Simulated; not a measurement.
# What HF and r²SCAN cost for C5H9O

C5H9O (SMILES CC1(C)CC1[O]) has 15 atoms, and is taken here as neutral and with spin multiplicity 2. A run at the r²SCAN-D4/def2-SVP level (129 basis functions) finished in 14 s, on 2 threads of an AMD EPYC (Zen 3). Every run below took under a minute.

Neighbour distances: C–O 1.25 Å, C–C 1.46 to 1.67 Å, C–H 1.08 to 1.10 Å. Single points, computed with an electronic-structure code. Settings: unrestricted. Hardware for each run: 2 threads of an AMD EPYC (Zen 3).

| Method | Basis | Energy (hartree) | Wall time | Notes |
| --- | --- | --- | --- | --- |
| r²SCAN-D4 | def2-SVP (129 functions) | −270.73953 | 14 s | no search from other starts |
| HF | STO-3G (39 functions) | −266.04029 | 3.9 s |  |

No cost ratio is given, since the runs differ in settings.

The r²SCAN-D4/def2-SVP run was launched with `dft run input.yaml --threads 2 --pin off --max-ram 4350MiB --events-out events.jsonl --progress --plain --runs-dir runs`.

Times are wall-clock times, each measured once on a shared host, where other jobs can slow it. The program was a development build of December 2026, and later builds may differ in speed. Unless noted, its times include a search for a lower state from other starts. The results hold for the settings shown, and need not be converged.
